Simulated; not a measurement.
# Timings for SiNH5Cl: revPBE and B3LYP

SiNH5Cl has 8 atoms, and is taken here as neutral and with spin multiplicity 2. A geometry optimisation at the B3LYP/def2-mTZVP level (78 basis functions) needed 48 s, on 2 threads of an Arm Neoverse V1. Every run below took under five minutes.

Neighbour distances at the start: Si–Cl 2.11 Å, Si–H 1.48 Å, N–H 1.03 Å. No bond of normal length joins SiH3Cl and NH2, which come within 2.94 Å. Geometry optimisation, run with an electronic-structure code. Settings: def2-mTZVP (78 functions); unrestricted. B3LYP took 48 s on 2 threads of an Arm Neoverse V1. Result: energy −807.47654 hartree, dipole 3.71 D.

Neighbour distances at the start: Si–Cl 2.09 Å, Si–H 1.47 to 1.50 Å, N–H 1.04 Å. No bond of normal length joins SiH3Cl and NH2, which come within 2.26 Å. Geometry optimisation, run with an electronic-structure code. Settings: 6-31G* (63 functions); unrestricted. revPBE-D4 took 75 s on 2 threads of an Arm Neoverse V1. Result: energy −807.22007 hartree, dipole 3.40 D.

The B3LYP/def2-mTZVP run was launched with `dft run input.yaml --threads 2 --pin off --max-ram 3072MiB --backend cpu --events-out ev --progress --plain --runs-dir out`.

Times are wall-clock times, each measured once on a shared host, where other jobs can slow it. The program was a development build of December 2026, and later builds may differ in speed. Unless noted, its times include a search for a lower state from other starts. The results hold for the settings shown, and need not be converged.
